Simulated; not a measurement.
# The cost of calculations on SnSi2NH

SnSi2NH (SMILES [Si]=N[Si]#[SnH]) has 5 atoms, and is taken here as neutral and with spin multiplicity 1. A run at the r²SCAN-D4/def2-SVP level (81 basis functions) finished in 0.84 s, on 2 threads of an Intel Xeon 6975P-C (Granite Rapids). Every run below took under ten seconds.

Neighbour distances: Sn–Si 2.39 Å, Si–N 1.63 to 1.67 Å, Sn–H 1.83 Å. Single points, run with an electronic-structure code. Hardware for each run: 2 threads of an Intel Xeon 6975P-C (Granite Rapids).

| Method | Basis | Energy (hartree) | HOMO–LUMO gap (eV) | Wall time | Notes |
| --- | --- | --- | --- | --- | --- |
| r²SCAN-D4 | def2-SVP (81 functions) | −848.35094 | 0.88 | 0.84 s | no search from other starts; core potential |
| HF | STO-3G (51 functions) | −6588.64880 | – | 0.48 s |  |

No cost ratio is given, since the runs differ in settings.

The r²SCAN-D4/def2-SVP run was launched with `dft run input.yaml --threads 2 --pin off --max-ram 4350MiB --events-out events.jsonl --progress --plain --runs-dir runs`.

Times are wall-clock times, each measured once on a shared host, where other jobs can slow it. The times of the program are those of a development build of December 2026. Unless noted, its times include a search for a lower state from other starts. The results hold for the settings shown, and need not be converged.
